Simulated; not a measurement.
# How long does PBE0 take for Pt3Au?

Pt3Au has 4 atoms, and is taken here with a charge of +1 and with spin multiplicity 3, which need not be its ground state. A run at the PBE0-D4/def2-TZVP level (160 basis functions) finished in 24 s, on 4 threads of an Arm Neoverse V1. Every run below took under a minute.

Neighbour distances: Pt–Au 2.75 Å, Pt–Pt 2.60 Å. Single points, run with an electronic-structure code. Settings: def2-TZVP (160 functions); unrestricted; no search from other starts; core potential. Each one ran with 4 threads of an Arm Neoverse V1.
- PBE-D4 (started from an earlier run): 16 s; energy −493.72691 hartree
- r²SCAN-D4 (started from an earlier run): 14 s; energy −493.74565 hartree
- PBE0-D4: 24 s; energy −493.49494 hartree

No ratio to PBE-D4 is drawn for r²SCAN-D4 or PBE0-D4, because of different settings or a start from an earlier run. ⟨S²⟩ of the unrestricted determinant reaches 2.19, against 2.00 for a pure spin state.

The PBE0-D4 run was launched with `dft run in.yaml --threads 4 --pin off --events-out ev --progress --plain --max-ram 3916MiB`.

Times are wall-clock times, each measured once on a shared host, where other jobs can slow it. The times of the program are those of a development build of December 2026. The results hold for the settings shown, and need not be converged.
